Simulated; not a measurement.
# The cost of calculations on Si3H9

Si3H9 has 12 atoms, and is taken here as neutral and with spin multiplicity 2. A run at the CCSD(T)/def2-TZVPP level (252 basis functions) finished in 2.7 min, on 8 threads of an Arm Neoverse V1. Every run below took under five minutes.

Neighbour distances: Si–Si 2.33 Å, Si–H 1.49 to 1.70 Å. No bond of normal length joins Si2H6 and SiH3, which come within 1.84 Å. The geometry comes from a search for a transition state. Single points, run with an electronic-structure code. Settings: unrestricted. Each one ran with 8 threads of an Arm Neoverse V1.

| Method | Basis | Energy (hartree) | Correlation energy (hartree) | Wall time | Notes |
| --- | --- | --- | --- | --- | --- |
| LDA | def2-TZVPP (252 functions) | −870.23799 | – | 1.1 s |  |
| PBE-D4 | def2-TZVPP (252 functions) | −873.35686 | – | 1.9 s |  |
| B97M-V | def2-TZVPP (252 functions) | −873.60042 | – | 8.5 s |  |
| r²SCAN-D4 | def2-TZVPP (252 functions) | −873.73560 | – | 3.9 s |  |
| HF | STO-3G (36 functions) | −861.93995 | – | 0.10 s |  |
| B3LYP-D4 | def2-TZVPP (252 functions) | −873.91057 | – | 3.0 s |  |
| PBE0-D4 | def2-TZVPP (252 functions) | −873.44878 | – | 3.4 s |  |
| ωB97M-V | def2-TZVPP (252 functions) | −873.70888 | – | 9.5 s |  |
| B2PLYP | def2-TZVPP (252 functions) | −873.43674 | – | 3.8 s | 15 frozen orbitals |
| MP2 | def2-QZVPP (480 functions) | −872.42309 | −0.42573 | 15 s | 15 frozen orbitals |
| RPA@PBE | def2-TZVPP (252 functions) | −872.75992 | −0.84540 | 3.6 s | 15 frozen orbitals |
| CCSD(T) | def2-TZVPP (252 functions) | −872.45995 | −0.48979 | 2.7 min | 15 frozen orbitals |

No ratio to PBE-D4/def2-TZVPP is drawn for the higher levels, because of different settings or searches for a lower state.

The CCSD(T)/def2-TZVPP run was launched with `dft run in.yaml --threads 8 --pin off --events-out ev --progress --plain --max-ram 19148MiB`.

Each time is the wall time of a single run on a shared host, where other jobs can slow it. The times of the program are those of a development build of December 2026. Unless noted, its times include a search for a lower state from other starts. Results belong to these settings; their convergence is not shown here.
